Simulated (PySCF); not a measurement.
# The cost of calculations on C6H12F2

C6H12F2 (SMILES CCCCCC(F)F) has 20 atoms, and is taken here as neutral and with spin multiplicity 1. A TDDFT calculation at the PBE0/def2-SVPD level (262 basis functions) needed 58 s in PySCF, on 1 thread of an Arm Neoverse V2. Every run below took under a minute.

Neighbour distances: C–F 1.36 Å, C–C 1.52 to 1.53 Å, C–H 1.09 to 1.10 Å. TDDFT calculations with polarisability, run with PySCF 2.14.0 (with in-house routines). Settings: density fitting. Hardware for each run: 1 thread of an Arm Neoverse V2.
- OPBE (def2-SVP, 172 functions; 1 singlet and 2 triplets; Tamm–Dancoff; also fields on a grid): 31 s; lowest singlet excitation 8.45 eV, HOMO–LUMO gap 8.41 eV
- PBE0 (def2-SVPD, 262 functions; 6 singlets and 2 triplets): 58 s; lowest singlet excitation 8.58 eV, HOMO–LUMO gap 9.70 eV

No cost ratio is given, since the runs differ in settings.

Each time is the wall time of a single run on a host shared with other jobs, which makes it rough. Results belong to these settings; their convergence is not shown here.
